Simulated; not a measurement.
# The cost of calculations on Cd5S

The system is a crystal of composition Cd5S. A run at the r²SCAN level (6 atoms, 12×12×4 k mesh) took 49 s, on 1 thread of an Intel Xeon 6975P-C (Granite Rapids).

Cell: 6 atoms, space group P3m1, edges of 3.937, 3.937 and 11.762 Å, angles of 90°, 90° and 120°, 26.31 Å³ per atom. Single points with forces and stress, run with an electronic-structure code. Settings: a 12×12×4 k mesh; no spin polarisation. Hardware for each run: 1 thread of an Intel Xeon 6975P-C (Granite Rapids).

| Method | Basis | Gap (eV) | Pressure (GPa) | Largest force (eV/Å) | Wall time | Notes |
| --- | --- | --- | --- | --- | --- | --- |
| PBE | PAW, 420 eV | none | 0.0 | 0.007 | 2.2 min | also bands on a path, DOS, Bader charges and populations |
| r²SCAN | PAW, 500 eV | none | −1.7 | 0.043 | 49 s |  |

No cost ratio is given, since the runs differ in settings.

The r²SCAN run was launched with `dft run input.yaml --threads 1 --pin off --max-ram 2560MiB --backend cpu --events-out ev --progress --plain --runs-dir out`.

Times are wall-clock times, each measured once on a shared host, where other jobs can slow it. The program was a development build of December 2026, and later builds may differ in speed. Results belong to these settings; their convergence is not shown here.
